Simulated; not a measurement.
# What PBE and RPA@PBE cost for Si3H

Si3H has 4 atoms, and is taken here with a charge of +1 and with spin multiplicity 5, which need not be its ground state. A run at the RPA@PBE/cc-pVDZ level (59 basis functions) needed 10 s, on 1 thread of an AMD EPYC.

Neighbour distances: Si–Si 2.28 Å, Si–H 1.55 Å. Single points, computed with an electronic-structure code. Settings: cc-pVDZ (59 functions); unrestricted. Hardware for each run: 1 thread of an AMD EPYC.

| Method | Energy (hartree) | Correlation energy (hartree) | Wall time | Notes |
| --- | --- | --- | --- | --- |
| PBE | −868.15770 | – | 5.5 s |  |
| revPBE | −868.42864 | – | 4.8 s |  |
| r²SCAN | −868.50754 | – | 9.0 s |  |
| HF | −866.93016 | – | 13 s |  |
| B3LYP | −868.63664 | – | 7.0 s |  |
| PBE0 | −868.22120 | – | 6.0 s |  |
| ωB97M-V | −868.51073 | – | 49 s |  |
| B2PLYP | −868.20161 | – | 15 s | 15 frozen orbitals |
| RPA@PBE | −867.31989 | −0.43777 | 10 s | 15 frozen orbitals |

No ratio to PBE is drawn for the higher levels, because of searches for a lower state.

The RPA@PBE run was launched with `dft run in.yaml --threads 1 --pin off --events-out ev --progress --plain --max-ram 2393MiB`.

Each time is the wall time of a single run on a host shared with other jobs, which makes it rough. The times of the program are those of a development build of December 2026. Unless noted, its times include a search for a lower state from other starts. The results hold for the settings shown, and need not be converged.
